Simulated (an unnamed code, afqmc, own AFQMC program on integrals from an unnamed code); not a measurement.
How long does CCSD(T) take for VN2H4SF?

VN2H4SF has 9 atoms, and is taken here as neutral and with spin multiplicity 3, which need not be its ground state. A run at the CCSD(T)/def2-TZVPP level (255 basis functions) needed 2.0 min in the unnamed code, on one NVIDIA H100 GPU and 1 thread of an AMD EPYC 7R13 (Zen 3).

Neighbour distances: V–S 1.99 Å, V–F 1.73 Å, V–N 1.80 Å, N–H 1.01 to 1.02 Å. The geometry need not be a minimum. Single points, run with the unnamed code. Settings: unrestricted. Each one ran with one NVIDIA H100 GPU and 1 thread of an AMD EPYC 7R13 (Zen 3).

Method   Basis                       Energy (hartree)  Correlation energy (hartree)  Wall time  Notes
PBE      def2-TZVP (199 functions)   −1553.51307       –                             23 s
r²SCAN   def2-TZVP (199 functions)   −1553.97073       –                             26 s
B3LYP    def2-TZVP (199 functions)   −1554.14589       –                             17 s
PBE0     def2-TZVP (199 functions)   −1553.52971       –                             18 s
ωB97M-V  def2-TZVP (199 functions)   −1553.93438       –                             27 s
B2PLYP   def2-TZVP (199 functions)   −1553.56968       –                             26 s       17 frozen orbitals
MP2      def2-QZVPP (454 functions)  −1552.35052       −1.12090                      49 s       17 frozen orbitals
CCSD(T)  def2-TZVPP (255 functions)  −1552.30899       −1.11858                      2.0 min    17 frozen orbitals

No ratio to PBE/def2-TZVP is drawn for the higher levels, because of different settings or searches for a lower state.

The geometry is the same as above. Single point, computed with afqmc (an in-house AFQMC program). Settings: def2-SVP (111 functions); unrestricted; 32 correlated electrons; integrals made beforehand. AFQMC/CISD (phaseless, with the CISD trial state; statistical error 0.84 millihartree) result: energy −1551.52969 hartree.

The CCSD(T)/def2-TZVPP run was launched with:
    dft run in.yaml --threads 1 --pin off --events-out ev --progress --plain --max-ram 24576MiB --backend cuda --devices 0, --max-vram 18GiB

Times are wall-clock times, each measured once on a shared host, where other jobs can slow it. Other jobs may have used the GPU too. The times of the unnamed code are those of a development build of December 2026. Unless noted, its times include a search for a lower state from other starts. Results belong to these settings; their convergence is not shown here.
